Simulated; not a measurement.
# Timings for Pt2Sn: PBE, CCSD(T) and more

Pt2Sn has 3 atoms, and is taken here with a charge of +1 and with spin multiplicity 2. A run at the CCSD(T)/def2-TZVP level (130 basis functions) finished in 2.1 min, on 4 threads of an Arm Neoverse V2, building on an earlier run. Every run below took under five minutes.

Neighbour distances: Pt–Pt 2.39 Å, Pt–Sn 2.57 Å. Single points, run with an electronic-structure code. Settings: def2-TZVP (130 functions); unrestricted; no search from other starts; core potential; started from an earlier run. Hardware for each run: 4 threads of an Arm Neoverse V2.

| Method | Energy (hartree) | Correlation energy (hartree) | Wall time | Notes |
| --- | --- | --- | --- | --- |
| LDA | −452.13128 | – | 1.7 s |  |
| PBE-D4 | −452.89846 | – | 3.5 s |  |
| B97M-V | −452.74697 | – | 18 s |  |
| r²SCAN-D4 | −452.97689 | – | 7.5 s |  |
| HSE06-D4 | −452.77389 | – | 9.5 s |  |
| PBE0-D4 | −452.77461 | – | 7.5 s | also forces |
| r²SCANh-D4 | −452.90605 | – | 19 s |  |
| B2PLYP | −452.20900 | – | 9.0 s | 4 frozen orbitals |
| RPA@PBE | −451.44559 | −1.54288 | 6.0 s | 4 frozen orbitals |
| CCSD(T) | −451.10822 | −1.12207 | 2.1 min | 4 frozen orbitals |

No ratio to PBE-D4 is drawn for the higher levels, because of different settings or a start from an earlier run. ⟨S²⟩ of the unrestricted determinant reaches 1.19, against 0.75 for a pure spin state. The T1 diagnostic reaches 0.073, so coupled cluster is less dependable here than usual.

The CCSD(T) run was launched with `dft run in.yaml --threads 4 --pin off --events-out ev --progress --plain --max-ram 3916MiB`.

Times are wall-clock times, each measured once on a host shared with other jobs, which makes it rough. The program was a development build of December 2026, and later builds may differ in speed. Results belong to these settings; their convergence is not shown here.
